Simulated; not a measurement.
# Timings for Al3H7O8: PBE, HSE06 and more

Al3H7O8 has 18 atoms, and is taken here with a charge of +1 and with spin multiplicity 2. A run at the HSE06-D4/def2-TZVP level (401 basis functions) needed 31 s, on 4 threads of an Intel Xeon at 2.8 GHz, building on an earlier run. Every run below took under a minute.

Neighbour distances: Al–Al 2.74 to 2.76 Å, Al–O 1.71 to 1.93 Å, O–H 0.97 to 0.99 Å. Single points, run with an electronic-structure code. Settings: def2-TZVP (401 functions); unrestricted; no search from other starts. Each one ran with 4 threads of an Intel Xeon at 2.8 GHz.
- PBE-D4 (started from an earlier run): 16 s; energy −1332.88299 hartree
- HSE06-D4 (started from an earlier run): 31 s; energy −1332.86960 hartree
- PBE0-D4: 56 s; energy −1332.91295 hartree

No ratio to PBE-D4 is drawn for HSE06-D4 or PBE0-D4, because of different settings or a start from an earlier run.

The HSE06-D4 run was launched with `dft run in.yaml --threads 4 --pin off --events-out ev --progress --plain --max-ram 6963MiB`.

Each time is the wall time of a single run on a host shared with other jobs, which makes it rough. The program was a development build of December 2026, and later builds may differ in speed. Results belong to these settings; their convergence is not shown here.
